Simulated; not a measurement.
# The cost of calculations on C6H7FO

C6H7FO (SMILES CC1=C(F)C=CCO1) has 15 atoms, and is taken here as neutral and with spin multiplicity 1. A run at the r²SCAN-D4/def2-SVP level (147 basis functions) needed 1.2 s, on 4 threads of an Intel Xeon Platinum 8375C (Ice Lake).

Neighbour distances: C–F 1.36 Å, C–O 1.36 to 1.43 Å, C–C 1.33 to 1.50 Å, C–H 1.08 to 1.10 Å. Single points, run with an electronic-structure code. Each one ran with 4 threads of an Intel Xeon Platinum 8375C (Ice Lake).
- r²SCAN-D4 (def2-SVP, 147 functions; no search from other starts): 1.2 s; energy −407.34344 hartree
- HF (STO-3G, 47 functions): 0.18 s; energy −400.33950 hartree

No cost ratio is given, since the runs differ in settings.

The r²SCAN-D4/def2-SVP run was launched with `dft run input.yaml --threads 4 --pin off --max-ram 7830MiB --events-out events.jsonl --progress --plain --runs-dir runs`.

Times are wall-clock times, each measured once on a host shared with other jobs, which makes it rough. The times of the program are those of a development build of December 2026. Unless noted, its times include a search for a lower state from other starts. Results belong to these settings; their convergence is not shown here.
